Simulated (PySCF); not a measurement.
# Timings for C3H6Si: r²SCAN and B3LYP

C3H6Si has 10 atoms, and is taken here with a charge of +1 and with spin multiplicity 2. A run at the B3LYP/6-311++G(2d,2p) level (176 basis functions) needed 3.4 min in PySCF, on 1 thread of an Arm Neoverse V1.

Neighbour distances: Si–C 1.82 Å, C–C 1.35 to 1.37 Å, Si–H 1.47 Å, C–H 1.07 to 1.09 Å. Single points, run with PySCF 2.14.0. Settings: unrestricted. Hardware for each run: 1 thread of an Arm Neoverse V1.
- r²SCAN (def2-SVPD, 132 functions): 3.6 min; energy −406.70934 hartree
- B3LYP (6-311++G(2d,2p), 176 functions): 3.4 min; energy −407.04339 hartree

No ratio is drawn from the two times, since the runs differ in settings.

The B3LYP/6-311++G(2d,2p) run was launched with `OMP_NUM_THREADS=1 python calc.py`.

Times are wall-clock times, each measured once on a shared host, where other jobs can slow it. The results hold for the settings shown, and need not be converged.
